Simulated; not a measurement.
# PtSi6: results and run times by method

PtSi6 has 7 atoms, and is taken here with a charge of −1 and with spin multiplicity 2. A run at the RPA@PBE/def2-TZVPD level (301 basis functions) finished in 17 s, on 4 threads of an Intel Xeon Platinum 8488C (Sapphire Rapids), building on an earlier run. Every run below took under a minute.

Neighbour distances: Pt–Si 2.35 to 2.39 Å, Si–Si 2.42 to 2.65 Å. Single points, computed with an electronic-structure code. Settings: def2-TZVPD (301 functions); unrestricted; no search from other starts; core potential; started from an earlier run. Each one ran with 4 threads of an Intel Xeon Platinum 8488C (Sapphire Rapids).
- PBE-D4 (also forces): 8.5 s; energy −1855.72763 hartree
- r²SCAN-D4: 19 s; energy −1856.40852 hartree
- PBE0-D4: 18 s; energy −1855.78966 hartree
- B2PLYP (30 frozen orbitals): 27 s; energy −1855.58657 hartree
- MP2 (30 frozen orbitals): 22 s; energy −1853.29765 hartree, correlation energy −1.26068 hartree
- RPA@PBE (30 frozen orbitals): 17 s; energy −1853.71044 hartree, correlation energy −1.77493 hartree

No ratio to PBE-D4 is drawn for the higher levels, since the runs differ in settings. ⟨S²⟩ of the unrestricted determinant reaches 0.97, against 0.75 for a pure spin state.

The RPA@PBE run was launched with `dft run in.yaml --threads 4 --pin off --events-out ev --progress --plain --max-ram 4787MiB`.

Times are wall-clock times, each measured once on a shared host, where other jobs can slow it. The times of the program are those of a development build of December 2026. Results belong to these settings; their convergence is not shown here.
